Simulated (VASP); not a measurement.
# How long does HSE06 take for RaSe?

The system is a crystal of composition RaSe. A run at the HSE06 level (4 atoms, 4×4×1 k mesh) needed 11 min in VASP, with 1 MPI rank on an AMD EPYC (Zen 5).

Cell: 4 atoms, space group P6_3/mmc, edges of 5.486, 5.486 and 17.637 Å, angles of 90°, 90° and 120°, 114.92 Å³ per atom. Single points with forces and stress, computed with VASP 6.6.1. Settings: no spin polarisation.
- PBE (plane waves to 500 eV with PAW (Ra_sv, Se); 6×6×2 mesh; symmetry off): 9.4 min with 1 MPI rank on an AMD EPYC (Zen 5); gap 1.80 eV
- r²SCAN (plane waves to 550 eV with PAW (Ra_sv, Se); 6×6×2 mesh): 21 min with 1 MPI rank on an AMD EPYC (Zen 3); gap 2.32 eV
- HSE06 (plane waves to 400 eV with PAW (Ra_sv, Se); 4×4×1 mesh): 11 min with 1 MPI rank on an AMD EPYC (Zen 5); gap 2.69 eV

No ratio to PBE is drawn for r²SCAN or HSE06, since the runs differ in hardware or settings. The times of r²SCAN and HSE06 include a first step with PBE, which took 5.1 min and 52 s.

Each step of the HSE06 run was launched with `mpirun -np 1 vasp_std > vasp.out`.

Each time is the wall time of a single run on a shared host, where other jobs can slow it. Gaps are read on the k mesh, which can miss the band edges. The results hold for the settings shown, and need not be converged.
